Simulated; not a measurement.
# What HF and r²SCAN cost for C2H3AlF2Zn

C2H3AlF2Zn has 9 atoms, and is taken here as neutral and with spin multiplicity 1. A run at the r²SCAN-D4/def2-SVP level (120 basis functions) needed 2.6 s, on 2 threads of an Arm Neoverse V1. Every run below took under ten seconds.

Neighbour distances include: Zn–Al 2.46 Å, Al–F 1.65 to 1.66 Å, C–C 1.20 Å, Al–H 1.52 Å. No bond of normal length joins C2H2 and ZnAlHF2, which come within 2.71 Å. Single points, computed with an electronic-structure code. Hardware for each run: 2 threads of an Arm Neoverse V1.
- r²SCAN-D4 (def2-SVP, 120 functions; no search from other starts): 2.6 s; energy −2298.84209 hartree
- HF (STO-3G, 50 functions): 1.7 s; energy −2268.82349 hartree

No ratio is drawn from the two times, since the runs differ in settings.

The r²SCAN-D4/def2-SVP run was launched with `dft run input.yaml --threads 2 --pin off --max-ram 4350MiB --events-out events.jsonl --progress --plain --runs-dir runs`.

Each time is the wall time of a single run on a host shared with other jobs, which makes it rough. The program was a development build of December 2026, and later builds may differ in speed. Unless noted, its times include a search for a lower state from other starts. The results hold for the settings shown, and need not be converged.
